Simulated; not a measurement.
# The cost of calculations on AlSiH4OClF

AlSiH4OClF (SMILES F[SiH2][OH+][AlH][Cl]) has 9 atoms, and is taken here with a charge of +1 and with spin multiplicity 1. A run at the CCSD(T)/def2-SVP level (102 basis functions) needed 25 s, on 1 thread of an Intel Xeon at 2.5 GHz (Skylake/Cascade Lake). Every run below took under a minute.

Neighbour distances include: Al–Cl 2.06 Å, Si–F 1.59 Å, Si–O 1.80 Å, Al–O 1.87 Å. Single points, run with an electronic-structure code. Hardware for each run: 1 thread of an Intel Xeon at 2.5 GHz (Skylake/Cascade Lake).

| Method | Basis | Energy (hartree) | Correlation energy (hartree) | Wall time | Notes |
| --- | --- | --- | --- | --- | --- |
| MP2 | def2-TZVPP (244 functions) | −1167.92801 | −0.86130 | 23 s | 17 frozen orbitals |
| CCSD(T) | def2-SVP (102 functions) | −1167.19789 | −0.70974 | 25 s | 17 frozen orbitals |

No cost ratio is given, since the runs differ in settings.

Another geometry was used too. Neighbour distances include: Al–Cl 1.99 Å, Si–F 1.59 Å, Si–O 1.79 Å, Al–O 1.83 Å. Single point, computed with an electronic-structure code. Settings: def2-SVP (102 functions); no search from other starts. r²SCAN-D4 took 8.5 s on 1 thread of an Intel Xeon at 2.5 GHz (Skylake/Cascade Lake). Result: energy −1168.89721 hartree, HOMO–LUMO gap 7.09 eV.

The CCSD(T)/def2-SVP run was launched with `dft run input.yaml --threads 1 --pin off --max-ram 2610MiB --events-out events.jsonl --progress --plain --runs-dir runs`.

Times are wall-clock times, each measured once on a shared host, where other jobs can slow it. The program was a development build of December 2026, and later builds may differ in speed. Unless noted, its times include a search for a lower state from other starts. The results hold for the settings shown, and need not be converged.
